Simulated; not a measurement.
# Timings for Zn64HSe64: PBE, HSE06 and more

The system is a supercell of composition Zn64HSe64 with a charge of +1 per cell. A run at the HSE06 level (129 atoms, 1×1×1 k mesh) took 79 s, on one NVIDIA H100 GPU and 4 threads of an AMD EPYC 7R13 (Zen 3), building on an earlier run.

Cell: 129 atoms, edges of 16.023 Å, angles of 60°, 22.55 Å³ per atom. Single points with forces, run with an electronic-structure code. Settings: no spin polarisation. Hardware for each run: one NVIDIA H100 GPU and 4 threads of an AMD EPYC 7R13 (Zen 3).
- PBE (plane waves to 420 eV with PAW (an earlier set); 1×1×1 mesh; started from an earlier run): 5.0 s; gap 1.27 eV, largest force 0.060 eV/Å
- r²SCAN (plane waves to 500 eV with PAW (an earlier set); 1×1×1 shifted mesh): 8.9 s; gap 2.23 eV, largest force 0.305 eV/Å
- HSE06 (plane waves to 420 eV with PAW (an earlier set); 1×1×1 mesh; started from an earlier run; also populations and analysis of states): 79 s; gap 2.42 eV, largest force 0.517 eV/Å

No ratio to PBE is drawn for r²SCAN or HSE06, since the runs differ in settings. From PBE to HSE06 the gap goes from 1.27 to 2.42 eV.

Each time is the wall time of a single run on a shared host, where other jobs can slow it. Other jobs may have used the GPU too. The program was a development build of December 2026, and later builds may differ in speed. Gaps lie between the cell's highest filled and lowest empty level on the k mesh. Results belong to these settings; their convergence is not shown here.
